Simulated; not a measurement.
AlO2: results and run times by method

The system is a crystal of composition AlO2. A run at the r²SCAN level (6 atoms, 8×8×10 k mesh) needed 51 s, on 1 thread of an Arm Neoverse V1. Every run below took under five minutes.

Cell: 6 atoms, space group P4_2/mnm, edges of 4.439, 4.439 and 2.887 Å, angles of 90°, 9.48 Å³ per atom. Single points with forces, stress and populations, run with an electronic-structure code. Settings: an 8×8×10 k mesh; spin-polarised. Each run used 1 thread of an Arm Neoverse V1.

Method  Basis        Gap (eV)  Pressure (GPa)  Largest force (eV/Å)  Net moment (μB)  Wall time  Notes
PBE     PAW, 420 eV  none      0.0             0.001                 2.00             75 s       started from an earlier run; also bands on a path, DOS, Bader charges and fields on a grid
r²SCAN  PAW, 500 eV  none      −6.1            0.033                 2.00             51 s

No cost ratio is given, since the runs differ in settings.

The r²SCAN run was launched with:
    dft run input.yaml --threads 1 --pin off --max-ram 2560MiB --backend cpu --events-out ev --progress --plain --runs-dir out

Each time is the wall time of a single run on a host shared with other jobs, which makes it rough. The program was a development build of December 2026, and later builds may differ in speed. With spin, its times can include a search for a lower state. Some runs may not have reached the lowest state. Results belong to these settings; their convergence is not shown here.
